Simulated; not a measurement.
# What HF and r²SCAN cost for C7H7OP

C7H7OP (SMILES Cc1ccc(C=O)cp1) has 16 atoms, and is taken here as neutral and with spin multiplicity 1. A run at the r²SCAN-D4/def2-SVP level (165 basis functions) finished in 4.8 s, on 2 threads of an Arm Neoverse V2.

Neighbour distances: C–P 1.73 to 1.75 Å, C–O 1.20 Å, C–C 1.38 to 1.50 Å, C–H 1.08 to 1.11 Å. Single points, computed with an electronic-structure code. Hardware for each run: 2 threads of an Arm Neoverse V2.

| Method | Basis | Energy (hartree) | Wall time | Notes |
| --- | --- | --- | --- | --- |
| r²SCAN-D4 | def2-SVP (165 functions) | −686.94016 | 4.8 s | no search from other starts |
| HF | STO-3G (56 functions) | −676.61634 | 0.42 s |  |

No cost ratio is given, since the runs differ in settings.

The r²SCAN-D4/def2-SVP run was launched with `dft run input.yaml --threads 2 --pin off --max-ram 5220MiB --events-out events.jsonl --progress --plain --runs-dir runs`.

Times are wall-clock times, each measured once on a shared host, where other jobs can slow it. The program was a development build of December 2026, and later builds may differ in speed. Unless noted, its times include a search for a lower state from other starts. Results belong to these settings; their convergence is not shown here.
